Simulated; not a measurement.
# C4H6FNS: results and run times by method

C4H6FNS (SMILES C=C(F)C(=S)NC) has 13 atoms, and is taken here as neutral and with spin multiplicity 1. A run at the CCSD(T)/def2-SVP level (132 basis functions) finished in 23 s, on 4 threads of an Arm Neoverse V1. Every run below took under a minute.

Neighbour distances include: C–S 1.66 Å, C–F 1.36 Å, C–N 1.35 to 1.44 Å, C–C 1.33 to 1.49 Å. Single points, run with an electronic-structure code. Hardware for each run: 4 threads of an Arm Neoverse V1.
- MP2 (def2-TZVPP, 312 functions; 11 frozen orbitals): 8.7 s; energy −707.76325 hartree, correlation energy −1.27581 hartree
- CCSD(T) (def2-SVP, 132 functions; 11 frozen orbitals): 23 s; energy −707.09543 hartree, correlation energy −1.10363 hartree

No cost ratio is given, since the runs differ in settings.

Another geometry was used too. Neighbour distances include: C–S 1.65 Å, C–F 1.36 Å, C–N 1.34 to 1.44 Å, C–C 1.33 to 1.46 Å. Single point, computed with an electronic-structure code. Settings: def2-SVP (132 functions); no search from other starts. r²SCAN-D4 took 1.9 s on 4 threads of an Arm Neoverse V1. Result: energy −708.25561 hartree.

The CCSD(T)/def2-SVP run was launched with `dft run input.yaml --threads 4 --pin off --max-ram 7830MiB --events-out events.jsonl --progress --plain --runs-dir runs`.

Each time is the wall time of a single run on a shared host, where other jobs can slow it. The program was a development build of December 2026, and later builds may differ in speed. Unless noted, its times include a search for a lower state from other starts. Results belong to these settings; their convergence is not shown here.
